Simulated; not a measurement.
How long does CCSD(T) take for CH4GaNaSi?

CH4GaNaSi has 8 atoms, and is taken here as neutral and with spin multiplicity 1. A run at the CCSD(T)/def2-SVP level (99 basis functions) took 6.6 s, on 2 threads of an Arm Neoverse V2.

Neighbour distances include: Ga–Si 2.87 Å, Ga–C 2.06 Å, Na–Si 2.76 Å, Si–C 1.90 Å. Single points, run with an electronic-structure code. Each one ran with 2 threads of an Arm Neoverse V2.

Method   Basis                       Energy (hartree)  Correlation energy (hartree)  HOMO–LUMO gap (eV)  Dipole (D)  Wall time  Notes
PBE0     def2-TZVPD (205 functions)  −2416.62577       –                             2.84                8.82        9.6 s      also forces
MP2      def2-TZVPP (209 functions)  −2414.90978       −0.68812                      –                   –           4.5 s      16 frozen orbitals
CCSD(T)  def2-SVP (99 functions)     −2414.26810       −0.50005                      –                   –           6.6 s      16 frozen orbitals

No ratio to PBE0/def2-TZVPD is drawn for MP2/def2-TZVPP or CCSD(T)/def2-SVP, since the runs differ in settings.

The CCSD(T)/def2-SVP run was launched with:
    dft run input.yaml --threads 2 --pin off --max-ram 4350MiB --events-out events.jsonl --progress --plain --runs-dir runs

Each time is the wall time of a single run on a shared host, where other jobs can slow it. The times of the program are those of a development build of December 2026. Unless noted, its times include a search for a lower state from other starts. Results belong to these settings; their convergence is not shown here.
